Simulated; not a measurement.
# The cost of calculations on B8H14

B8H14 has 22 atoms, and is taken here with a charge of +1 and with spin multiplicity 2. A run at the PBE0-D4/def2-TZVP level (332 basis functions) finished in 25 s, on 4 threads of an Arm Neoverse V2.

Neighbour distances: B–B 1.74 to 1.90 Å, B–H 1.20 to 1.40 Å. Single points, computed with an electronic-structure code. Settings: def2-TZVP (332 functions); unrestricted; no search from other starts. Each one ran with 4 threads of an Arm Neoverse V2.
- BLYP-D4 (started from an earlier run): 12 s; energy −206.78481 hartree
- PBE-D4 (started from an earlier run): 12 s; energy −206.58930 hartree
- PBE0-D4: 25 s; energy −206.64746 hartree

No ratio to PBE-D4 is drawn for PBE0-D4, since the runs differ in settings.

The PBE0-D4 run was launched with `dft run in.yaml --threads 4 --pin off --events-out ev --progress --plain --max-ram 4787MiB`.

Times are wall-clock times, each measured once on a shared host, where other jobs can slow it. The times of the program are those of a development build of December 2026. Results belong to these settings; their convergence is not shown here.
